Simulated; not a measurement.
# What r²SCAN and CCSD(T) cost for C4H8OS3

C4H8OS3 (SMILES CSC1OCCSS1) has 16 atoms, and is taken here as neutral and with spin multiplicity 1. A run at the CCSD(T)/def2-SVP level (164 basis functions) needed 62 s, on 4 threads of an Arm Neoverse V1. Every run below took under five minutes.

Neighbour distances include: S–S 2.08 Å, C–S 1.82 to 1.87 Å, C–O 1.39 to 1.42 Å, C–C 1.53 Å. Single points, computed with an electronic-structure code. Each run used 4 threads of an Arm Neoverse V1.

| Method | Basis | Energy (hartree) | Correlation energy (hartree) | HOMO–LUMO gap (eV) | Dipole (D) | Wall time | Notes |
| --- | --- | --- | --- | --- | --- | --- | --- |
| PBE0 | def2-SVPD (248 functions) | −1425.82804 | – | 5.49 | 2.75 | 11 s | also forces |
| MP2 | def2-TZVPP (393 functions) | −1425.12277 | −1.44424 | – | – | 22 s | 20 frozen orbitals |
| CCSD(T) | def2-SVP (164 functions) | −1424.24830 | −1.25593 | – | – | 62 s | 20 frozen orbitals |

No ratio to PBE0/def2-SVPD is drawn for MP2/def2-TZVPP or CCSD(T)/def2-SVP, since the runs differ in settings.

Another geometry was used too. Neighbour distances include: S–S 2.02 Å, C–S 1.81 to 1.88 Å, C–O 1.36 to 1.42 Å, C–C 1.53 Å. Single point, run with an electronic-structure code. Settings: def2-SVP (164 functions); no search from other starts. r²SCAN-D4 took 2.7 s on 4 threads of an Arm Neoverse V1. Result: energy −1426.26054 hartree.

The CCSD(T)/def2-SVP run was launched with `dft run input.yaml --threads 4 --pin off --max-ram 7830MiB --events-out events.jsonl --progress --plain --runs-dir runs`.

Times are wall-clock times, each measured once on a host shared with other jobs, which makes it rough. The program was a development build of December 2026, and later builds may differ in speed. Unless noted, its times include a search for a lower state from other starts. Results belong to these settings; their convergence is not shown here.
